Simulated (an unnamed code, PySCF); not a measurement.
# The cost of calculations on C5H7O2P

C5H7O2P (SMILES COc1cpc(C)o1) has 15 atoms, and is taken here as neutral and with spin multiplicity 1. A run at the CCSD(T)/def2-SVP level (151 basis functions) needed 62 s in the unnamed code, on 2 threads of an Intel Xeon at 2.7 GHz.

Neighbour distances: C–P 1.72 to 1.79 Å, C–O 1.34 to 1.41 Å, C–C 1.36 to 1.49 Å, C–H 1.09 to 1.10 Å. Single points, run with the unnamed code. Each run used 2 threads of an Intel Xeon at 2.7 GHz.

| Method | Basis | Energy (hartree) | Correlation energy (hartree) | Wall time | Notes |
| --- | --- | --- | --- | --- | --- |
| MP2 | def2-TZVPP (357 functions) | −685.41071 | −1.43006 | 26 s | 12 frozen orbitals |
| CCSD(T) | def2-SVP (151 functions) | −684.71806 | −1.25207 | 62 s | 12 frozen orbitals |

No cost ratio is given, since the runs differ in settings.

Another geometry was used too. Neighbour distances: C–P 1.71 to 1.78 Å, C–O 1.33 to 1.41 Å, C–C 1.36 to 1.48 Å, C–H 1.09 to 1.10 Å. TDDFT calculation with polarisability, run with PySCF 2.14.0 (with in-house routines). Settings: def2-SVPD (226 functions); density fitting; continuum solvent, benzene; B3LYP (6 singlets). Result: lowest singlet excitation 4.55 eV, HOMO–LUMO gap 4.95 eV.

Another geometry was used too. Neighbour distances: C–P 1.71 to 1.77 Å, C–O 1.34 to 1.41 Å, C–C 1.36 to 1.49 Å, C–H 1.07 to 1.09 Å. Single point, run with the unnamed code. Settings: def2-SVP (151 functions); no search from other starts. r²SCAN-D4 took 2.7 s on 2 threads of an Intel Xeon at 2.7 GHz. Result: energy −685.93466 hartree.

The CCSD(T)/def2-SVP run was launched with `dft run input.yaml --threads 2 --pin off --max-ram 5220MiB --events-out events.jsonl --progress --plain --runs-dir runs`.

Each time is the wall time of a single run on a shared host, where other jobs can slow it. The unnamed code was a development build of December 2026, and later builds may differ in speed. Unless noted, its times include a search for a lower state from other starts. The results hold for the settings shown, and need not be converged.
